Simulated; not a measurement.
# C5H5BrF2: results and run times by method

C5H5BrF2 (SMILES FC1CC(=CBr)C1F) has 13 atoms, and is taken here as neutral and with spin multiplicity 1. A run at the CCSD(T)/def2-SVP level (155 basis functions) finished in 59 s, on 4 threads of an Arm Neoverse V2. Every run below took under a minute.

Neighbour distances: C–Br 1.89 Å, C–F 1.37 Å, C–C 1.34 to 1.55 Å, C–H 1.10 to 1.12 Å. Single points, run with an electronic-structure code. Each run used 4 threads of an Arm Neoverse V2.

| Method | Basis | Energy (hartree) | Correlation energy (hartree) | Wall time | Notes |
| --- | --- | --- | --- | --- | --- |
| MP2 | def2-TZVPP (335 functions) | −2965.21511 | −1.57622 | 12 s | 16 frozen orbitals |
| CCSD(T) | def2-SVP (155 functions) | −2964.20431 | −1.34423 | 59 s | 16 frozen orbitals |

No cost ratio is given, since the runs differ in settings.

Another geometry was used too. Neighbour distances: C–Br 1.89 Å, C–F 1.37 Å, C–C 1.32 to 1.54 Å, C–H 1.08 to 1.09 Å. Single point, run with an electronic-structure code. Settings: def2-SVP (155 functions); no search from other starts. r²SCAN-D4 took 1.8 s on 4 threads of an Arm Neoverse V2. Result: energy −2966.50849 hartree.

The CCSD(T)/def2-SVP run was launched with `dft run input.yaml --threads 4 --pin off --max-ram 7830MiB --events-out events.jsonl --progress --plain --runs-dir runs`.

Times are wall-clock times, each measured once on a shared host, where other jobs can slow it. The program was a development build of December 2026, and later builds may differ in speed. Unless noted, its times include a search for a lower state from other starts. The results hold for the settings shown, and need not be converged.
